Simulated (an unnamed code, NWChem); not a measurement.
# GaAlNH5: results and run times by method

GaAlNH5 (SMILES [NH2][GaH][AlH2]) has 8 atoms, and is taken here as neutral and with spin multiplicity 1. A run at the CCSD(T)/def2-TZVPP level (191 basis functions) finished in 62 s in the unnamed code, on 2 threads of an Arm Neoverse V1.

Neighbour distances include: Ga–Al 2.51 Å, Ga–N 1.82 Å, Ga–H 1.58 Å, Al–H 1.59 Å. Single points, run with the unnamed code. Hardware for each run: 2 threads of an Arm Neoverse V1.

| Method | Basis | Energy (hartree) | Correlation energy (hartree) | HOMO–LUMO gap (eV) | Dipole (D) | Wall time | Notes |
| --- | --- | --- | --- | --- | --- | --- | --- |
| BLYP-D4 | def2-TZVPP (191 functions) | −2225.12980 | – | 3.17 | – | 2.2 s |  |
| revPBE-D4 | def2-TZVPP (191 functions) | −2224.87203 | – | 3.24 | – | 2.3 s |  |
| B97M-V | def2-TZVPP (191 functions) | −2224.63915 | – | 3.56 | – | 10 s |  |
| r²SCAN-D4 | def2-TZVPP (191 functions) | −2224.99844 | – | 3.68 | 1.12 | 5.5 s | also forces |
| HSE06-D4 | def2-TZVPP (191 functions) | −2224.62665 | – | 4.20 | – | 4.1 s |  |
| PBE0-D4 | def2-TZVPP (191 functions) | −2224.63698 | – | 4.96 | – | 2.9 s |  |
| r²SCANh-D4 | def2-TZVPP (191 functions) | −2224.98245 | – | 4.31 | – | 5.5 s |  |
| B2PLYP | def2-TZVPP (191 functions) | −2224.54030 | – | – | – | 6.5 s | 15 frozen orbitals |
| MP2 | def2-QZVPP (366 functions) | −2223.40734 | −0.79864 | – | – | 29 s | 15 frozen orbitals |
| RPA@PBE | def2-TZVPP (191 functions) | −2223.39684 | −0.89531 | – | – | 6.0 s | 15 frozen orbitals |
| CCSD(T) | def2-TZVPP (191 functions) | −2223.13569 | −0.57760 | – | – | 62 s | 15 frozen orbitals |

At the same numerical settings on the same kind of machine, B2PLYP/def2-TZVPP took about 2.9 times as long as BLYP-D4/def2-TZVPP, RPA@PBE/def2-TZVPP about 2.7 times and CCSD(T)/def2-TZVPP about 28 times. No ratio to BLYP-D4/def2-TZVPP is drawn for r²SCAN-D4/def2-TZVPP or MP2/def2-QZVPP, since the runs differ in settings.

Another geometry was used too. Neighbour distances include: Ga–Al 2.53 Å, Ga–N 1.83 Å, Ga–H 1.63 Å, Al–H 1.56 Å. Single points with forces, computed with NWChem 7.3.0. Each one ran with 1 thread of an Intel Xeon Platinum 8259CL (Cascade Lake).

| Method | Basis | Energy (hartree) | HOMO–LUMO gap (eV) | Dipole (D) |
| --- | --- | --- | --- | --- |
| PBE | cc-pVDZ | −2224.48744 | – | – |
| B3LYP | 6-31G* (74 functions) | −2224.80606 | 4.41 | 1.19 |

The CCSD(T)/def2-TZVPP run was launched with `dft run in.yaml --threads 2 --pin off --events-out ev --progress --plain --max-ram 4352MiB`.

Times are wall-clock times, each measured once on a shared host, where other jobs can slow it. The times of the unnamed code are those of a development build of December 2026. Unless noted, its times include a search for a lower state from other starts. The results hold for the settings shown, and need not be converged.
